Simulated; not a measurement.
The cost of calculations on Hf32BiO62

The system is a supercell of composition Hf32BiO62 with a charge of −1 per cell. A run at the HSE06 level (95 atoms, 1×1×1 shifted k mesh) took 52 s, on one NVIDIA GB200 GPU and 8 threads of an Arm Neoverse V2. Every run below took under a minute.

Cell: 95 atoms, edges of 10.457, 10.035 and 10.083 Å, angles of 90°, 11.14 Å³ per atom. Single point with forces, populations and analysis of states, run with an electronic-structure code. Settings: plane waves to 420 eV with PAW; a 1×1×1 shifted k mesh; no spin polarisation; symmetry off. HSE06 took 52 s on one NVIDIA GB200 GPU and 8 threads of an Arm Neoverse V2. Result: gap 2.25 eV, largest force 0.230 eV/Å.

Another structure of this composition, at the start: 95 atoms, edges of 10.192, 10.353 and 10.541 Å, angles of 90°, 99.6° and 90°, 11.54 Å³ per atom. Relaxation of the atoms, run with an electronic-structure code. Further output: populations. Settings: plane waves to 420 eV with PAW; a 1×1×1 shifted k mesh; no spin polarisation; symmetry off. PBEsol took 14 s on one NVIDIA GB200 GPU and 8 threads of an Arm Neoverse V2. Result: gap 1.22 eV.

The HSE06 run was launched with:
    dft run in.yaml --threads 8 --pin off --max-ram 118750MiB --runs-dir r --events-out ev --progress --plain --backend cuda --devices 0, --max-vram 170GiB

Each time is the wall time of a single run on a host shared with other jobs, which makes it rough. Other jobs may have used the GPU too. The times of the program are those of a development build of December 2026. Gaps lie between the cell's highest filled and lowest empty level on the k mesh. Results belong to these settings; their convergence is not shown here.
